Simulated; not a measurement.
# Timings for K3Na: PBE, CCSD(T) and more

K3Na has 4 atoms, and is taken here with a charge of +1 and with spin multiplicity 2. A run at the CCSD(T)/def2-TZVPP level (131 basis functions) needed 1.8 min, on 2 threads of an Arm Neoverse V2, building on an earlier run. Every run below took under five minutes.

Neighbour distances: K–K 4.56 Å, K–Na 3.73 to 4.19 Å. Single points, run with an electronic-structure code. Settings: unrestricted; no search from other starts. Each run used 2 threads of an Arm Neoverse V2.

| Method | Basis | Energy (hartree) | Correlation energy (hartree) | Wall time | Notes |
| --- | --- | --- | --- | --- | --- |
| BLYP | def2-TZVP (131 functions) | −1961.91810 | – | 7.5 s | started from an earlier run |
| PBE | def2-TZVP (131 functions) | −1961.15987 | – | 6.5 s | started from an earlier run |
| r²SCAN | def2-TZVP (131 functions) | −1961.78148 | – | 17 s | started from an earlier run |
| HF | 6-31G (94 functions) | −1959.09962 | – | 2.1 s |  |
| BHLYP | def2-TZVP (131 functions) | −1961.94506 | – | 10 s | started from an earlier run |
| CAM-B3LYP | def2-TZVP (131 functions) | −1961.97571 | – | 9.0 s | started from an earlier run |
| ωB97M-V | def2-TZVP (131 functions) | −1961.82104 | – | 34 s | started from an earlier run |
| MP2 | def2-TZVP (131 functions) | −1959.86383 | −0.65145 | 4.7 s | 16 frozen orbitals; started from an earlier run |
| RPA@PBE | def2-TZVP (131 functions) | −1960.22357 | −1.03267 | 8.5 s | 16 frozen orbitals; started from an earlier run |
| CCSD(T) | def2-TZVPP (131 functions) | −1959.92501 | −0.71262 | 1.8 min | 16 frozen orbitals; started from an earlier run |

No ratio to PBE/def2-TZVP is drawn for the higher levels, because of different settings or a start from an earlier run. ⟨S²⟩ of the unrestricted determinant reaches 1.08, against 0.75 for a pure spin state.

The CCSD(T)/def2-TZVPP run was launched with `dft run in.yaml --threads 2 --pin off --events-out ev --progress --plain --max-ram 4352MiB`.

Each time is the wall time of a single run on a host shared with other jobs, which makes it rough. The times of the program are those of a development build of December 2026. Results belong to these settings; their convergence is not shown here.
